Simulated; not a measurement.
# How long does r²SCAN take for Ga64SiAs63H?

The system is a supercell of composition Ga64SiAs63H with a charge of +1 per cell. A run at the r²SCAN level (129 atoms, 2×2×2 shifted k mesh) took 61 s, on one NVIDIA H100 GPU and 4 threads of an AMD EPYC 7R13 (Zen 3).

Cell: 129 atoms, edges of 16.023 Å, angles of 60°, 22.55 Å³ per atom. Single points with forces, run with an electronic-structure code. Settings: spin-polarised; total moment held. Each one ran with one NVIDIA H100 GPU and 4 threads of an AMD EPYC 7R13 (Zen 3).

| Method | Basis | k mesh | Gap (eV) | Largest force (eV/Å) | Net moment (μB) | Wall time | Notes |
| --- | --- | --- | --- | --- | --- | --- | --- |
| PBE | PAW (an earlier set), 420 eV | 1×1×1 | 0.02 | 0.050 | 1.00 | 7.8 s | started from an earlier run |
| r²SCAN | PAW (an earlier set), 500 eV | 2×2×2 shifted | none | 0.123 | 1.00 | 61 s |  |

No ratio is drawn from the two times, since the runs differ in settings.

Times are wall-clock times, each measured once on a host shared with other jobs, which makes it rough. Other jobs may have used the GPU too. The times of the program are those of a development build of December 2026. With spin, its times can include a search for a lower state. Gaps lie between the cell's highest filled and lowest empty level on the k mesh. Results belong to these settings; their convergence is not shown here.
